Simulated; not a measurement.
How long does CCSD(T) take for B8Si2?

B8Si2 has 10 atoms, and is taken here as neutral and with spin multiplicity 1. A run at the CCSD(T)/def2-SVP level (148 basis functions) took 25 s, on 4 threads of an Arm Neoverse V1, building on an earlier run. Every run below took under a minute.

Neighbour distances: B–Si 1.97 to 2.05 Å, B–B 1.57 to 1.93 Å. Single points, computed with an electronic-structure code. Settings: no search from other starts. Each one ran with 4 threads of an Arm Neoverse V1.

Method      Basis                      Energy (hartree)  Correlation energy (hartree)  HOMO–LUMO gap (eV)  Dipole (D)  Wall time  Notes
PBE-D4      def2-TZVP (322 functions)  −777.10289        –                             1.28                2.76        6.0 s      started from an earlier run; also forces
r²SCAN-D4   def2-TZVP (322 functions)  −777.50134        –                             1.40                –           9.5 s      started from an earlier run
HF          6-31G (98 functions)       −774.82004        –                             6.28                –           0.80 s
HSE06-D4    def2-TZVP (322 functions)  −777.13746        –                             1.75                –           9.0 s      started from an earlier run
PBE0-D4     def2-TZVP (322 functions)  −777.16292        –                             2.46                –           9.0 s      started from an earlier run
r²SCAN0-D4  def2-TZVP (322 functions)  −777.46130        –                             2.56                –           13 s       started from an earlier run
MP2         def2-TZVP (322 functions)  −776.13130        −1.06275                      –                   –           11 s       18 frozen orbitals; started from an earlier run
RPA@PBE     def2-TZVP (322 functions)  −776.63673        −1.64469                      –                   –           13 s       18 frozen orbitals; started from an earlier run
CCSD(T)     def2-SVP (148 functions)   −775.65263        −0.98425                      –                   –           25 s       18 frozen orbitals; started from an earlier run

No ratio to PBE-D4/def2-TZVP is drawn for the higher levels, since the runs differ in settings.

The CCSD(T)/def2-SVP run was launched with:
    dft run in.yaml --threads 4 --pin off --events-out ev --progress --plain --max-ram 6963MiB

Times are wall-clock times, each measured once on a shared host, where other jobs can slow it. The times of the program are those of a development build of December 2026. Results belong to these settings; their convergence is not shown here.
